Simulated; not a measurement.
What PBE and HSE06 cost for RuSi11O24

The system is a supercell of composition RuSi11O24. A run at the HSE06 level (36 atoms, 1×1×1 shifted k mesh) needed 33 s, on 8 threads of an AMD EPYC 7R43 (Zen 3), building on an earlier run. Every run below took under a minute.

Cell: 36 atoms, edges of 7.454, 7.454 and 10.042 Å, angles of 70.3°, 70.3° and 71.4°, 13.36 Å³ per atom. Single points with forces, computed with an electronic-structure code. Settings: a 1×1×1 shifted k mesh; no spin polarisation. Each run used 8 threads of an AMD EPYC 7R43 (Zen 3).

Method  Basis                         Gap (eV)  Largest force (eV/Å)  Wall time  Notes
LDA     PAW (an earlier set), 420 eV  0.95      0.530                 3.5 s
PBE     PAW (an earlier set), 550 eV  1.11      0.008                 4.5 s
r²SCAN  PAW (an earlier set), 500 eV  1.48      0.403                 5.3 s
HSE06   PAW (an earlier set), 420 eV  3.07      0.770                 33 s       started from an earlier run; also populations and analysis of states

No ratio to PBE is drawn for r²SCAN or HSE06, since the runs differ in settings. From LDA to HSE06 the gap goes from 0.95 to 3.07 eV.

The HSE06 run was launched with:
    dft run input.yaml --threads 8 --pin off --max-ram 18841MiB --backend cpu --events-out ev --progress --plain --runs-dir out

Each time is the wall time of a single run on a host shared with other jobs, which makes it rough. The program was a development build of December 2026, and later builds may differ in speed. Gaps lie between the cell's highest filled and lowest empty level on the k mesh. The 1×1×1 mesh is coarse, and a denser one would cost more. The results hold for the settings shown, and need not be converged.
